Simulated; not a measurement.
What PBEsol and HSE06 cost for Cd5Zn7Te12

The system is an interface cell of composition Cd5Zn7Te12. A run at the HSE06+SOC level (24 atoms, 4×4×1 k mesh) took 4.5 min, on one NVIDIA GB300 GPU and 8 threads of an Arm Neoverse V2. Every run below took under five minutes.

Cell: 24 atoms, edges of 4.589, 4.589 and 35.650 Å, angles of 90°. Single point with forces, populations and analysis of states, run with an electronic-structure code. Settings: plane waves to 420 eV with PAW; a 4×4×1 k mesh; noncollinear spin. HSE06+SOC took 4.5 min on one NVIDIA GB300 GPU and 8 threads of an Arm Neoverse V2. Result: gap 1.41 eV, largest force 0.025 eV/Å.

Another structure of this composition, at the start: 24 atoms, edges of 4.589, 4.589 and 36.343 Å, angles of 90°. Relaxation of the atoms and part of the cell, run with an electronic-structure code. Further output: populations. Settings: plane waves to 420 eV with PAW; a 6×6×1 k mesh; no spin polarisation. PBEsol took 19 s on one NVIDIA GB300 GPU and 8 threads of an Arm Neoverse V2. Result: gap 0.65 eV.

The HSE06+SOC run was launched with:
    dft run in.yaml --threads 8 --pin off --max-ram 118750MiB --runs-dir r --events-out ev --progress --plain --backend cuda --devices 0,

Times are wall-clock times, each measured once on a shared host, where other jobs can slow it. Other jobs may have used the GPU too. The program was a development build of December 2026, and later builds may differ in speed. With spin, its times can include a search for a lower state. Gaps lie between the cell's highest filled and lowest empty level on the k mesh. The results hold for the settings shown, and need not be converged.
